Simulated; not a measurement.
# How long does r²SCAN take for TiMo3Si8?

The system is a crystal of composition TiMo3Si8. A run at the r²SCAN level (12 atoms, 10×10×4 k mesh) needed 87 s, on 4 threads of an Intel Xeon Platinum 8259CL (Cascade Lake).

Cell: 12 atoms, space group Cmmm, edges of 4.575, 4.575 and 9.100 Å, angles of 90°, 90° and 120.1°, 13.73 Å³ per atom. Single points with forces and stress, run with an electronic-structure code. Settings: no spin polarisation. Hardware for each run: 4 threads of an Intel Xeon Platinum 8259CL (Cascade Lake).
- PBE (plane waves to 420 eV with PAW; 4×4×2 mesh): 2.8 s; no gap, pressure 0.1 GPa, largest force 0.217 eV/Å
- PBEsol (plane waves to 420 eV with PAW; 10×10×4 mesh; also bands on a path, DOS and populations): 49 s; no gap, pressure −4.6 GPa, largest force 0.051 eV/Å
- r²SCAN (plane waves to 500 eV with PAW; 10×10×4 mesh; also bands on a path, DOS, populations and fields on a grid): 87 s; no gap, pressure −3.3 GPa, largest force 0.054 eV/Å

No ratio to PBE is drawn for r²SCAN, since the runs differ in settings.

The r²SCAN run was launched with `dft run input.yaml --threads 4 --pin off --max-ram 8192MiB --backend cpu --events-out ev --progress --plain --runs-dir out`.

Times are wall-clock times, each measured once on a shared host, where other jobs can slow it. The times of the program are those of a development build of December 2026. The results hold for the settings shown, and need not be converged.
